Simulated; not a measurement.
# What PBE and r²SCAN cost for Cu2Sn

The system is a crystal of composition Cu2Sn. A run at the r²SCAN level (12 atoms, 6×8×4 k mesh) took 2.6 min, on 1 thread of an Intel Xeon Platinum 8259CL (Cascade Lake). Every run below took under five minutes.

Starting cell: 12 atoms, space group Pnma, edges of 5.700, 4.340 and 8.250 Å, angles of 90°, 17.01 Å³ per atom. Relaxation of cell and atoms, computed with an electronic-structure code. Settings: plane waves to 420 eV with PAW; a 3×4×2 k mesh; no spin polarisation. PBE took 4.6 min on 1 thread of an Intel Xeon Platinum 8259CL (Cascade Lake). Result: relaxed volume 16.41 Å³/atom, no gap.

Another cell: 12 atoms, space group Pnma, edges of 6.546, 3.807 and 7.886 Å, angles of 90°, 16.38 Å³ per atom. Single point with forces and stress, computed with an electronic-structure code. Settings: plane waves to 500 eV with PAW; a 6×8×4 k mesh; no spin polarisation. r²SCAN took 2.6 min on 1 thread of an Intel Xeon Platinum 8259CL (Cascade Lake). Result: no gap, pressure −3.6 GPa, largest force 0.110 eV/Å.

The r²SCAN run was launched with `dft run input.yaml --threads 1 --pin off --max-ram 2560MiB --backend cpu --events-out ev --progress --plain --runs-dir out`.

Times are wall-clock times, each measured once on a host shared with other jobs, which makes it rough. The times of the program are those of a development build of December 2026. The results hold for the settings shown, and need not be converged.
